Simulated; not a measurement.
# The cost of calculations on Fe2F6

Fe2F6 has 8 atoms, and is taken here as neutral and with spin multiplicity 1. A run at the MP2/def2-TZVP level (276 basis functions) needed 49 s, on 4 threads of an Intel Xeon 6975P-C (Granite Rapids), building on an earlier run. Every run below took under a minute.

Neighbour distances: Fe–Fe 2.13 Å, Fe–F 1.68 Å. Single points, computed with an electronic-structure code. Settings: no search from other starts. Hardware for each run: 4 threads of an Intel Xeon 6975P-C (Granite Rapids).

| Method | Basis | Energy (hartree) | Correlation energy (hartree) | HOMO–LUMO gap (eV) | Wall time | Notes |
| --- | --- | --- | --- | --- | --- | --- |
| BLYP-D4 | def2-TZVP (276 functions) | −3127.01170 | – | 0.71 | 2.3 s | started from an earlier run |
| PBE-D4 | def2-TZVP (276 functions) | −3125.86815 | – | 0.62 | 3.1 s | started from an earlier run; also forces |
| r²SCAN-D4 | def2-TZVP (276 functions) | −3126.56806 | – | 1.11 | 4.2 s | started from an earlier run |
| HF | STO-3G (66 functions) | −3085.57881 | – | 12.40 | 1.4 s |  |
| PBE0-D4 | def2-TZVP (276 functions) | −3125.72621 | – | 4.29 | 8.5 s | started from an earlier run |
| r²SCANh-D4 | def2-TZVP (276 functions) | −3126.44556 | – | 2.60 | 7.5 s | started from an earlier run |
| ωB97X-V | def2-TZVP (276 functions) | −3126.23685 | – | 9.08 | 43 s | started from an earlier run |
| MP2 | def2-TZVP (276 functions) | −3124.14165 | −2.76400 | – | 49 s | 16 frozen orbitals; started from an earlier run |

No ratio to PBE-D4/def2-TZVP is drawn for the higher levels, since the runs differ in settings.

The MP2/def2-TZVP run was launched with `dft run in.yaml --threads 4 --pin off --events-out ev --progress --plain --max-ram 4787MiB`.

Times are wall-clock times, each measured once on a host shared with other jobs, which makes it rough. The times of the program are those of a development build of December 2026. The results hold for the settings shown, and need not be converged.
